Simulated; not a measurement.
# The cost of calculations on W2Cl6

W2Cl6 has 8 atoms, and is taken here as neutral and with spin multiplicity 1. A run at the RPA@PBE/def2-TZVP level (302 basis functions) took 16 s, on 4 threads of an Arm Neoverse V2, building on an earlier run.

Neighbour distances: W–W 2.32 Å, W–Cl 2.27 Å. Single points, run with an electronic-structure code. Settings: def2-TZVP (302 functions); no search from other starts; core potential; started from an earlier run. Hardware for each run: 4 threads of an Arm Neoverse V2.

| Method | Energy (hartree) | Correlation energy (hartree) | HOMO–LUMO gap (eV) | Wall time | Notes |
| --- | --- | --- | --- | --- | --- |
| PBE-D4 | −2894.85094 | – | 2.08 | 8.0 s | also forces |
| revPBE-D4 | −2895.53651 | – | 2.11 | 6.5 s |  |
| r²SCAN-D4 | −2895.76351 | – | 2.38 | 16 s |  |
| HF | −2890.12953 | – | 9.89 | 79 s |  |
| PBE0-D4 | −2894.93393 | – | 3.94 | 15 s |  |
| ωB97M-V | −2895.50942 | – | 8.03 | 44 s |  |
| MP2 | −2892.19560 | −2.06607 | – | 16 s | 30 frozen orbitals |
| RPA@PBE | −2892.92809 | −2.93330 | – | 16 s | 30 frozen orbitals |

No ratio to PBE-D4 is drawn for the higher levels, since the runs differ in settings.

The RPA@PBE run was launched with `dft run in.yaml --threads 4 --pin off --events-out ev --progress --plain --max-ram 4787MiB`.

Each time is the wall time of a single run on a host shared with other jobs, which makes it rough. The times of the program are those of a development build of December 2026. The results hold for the settings shown, and need not be converged.
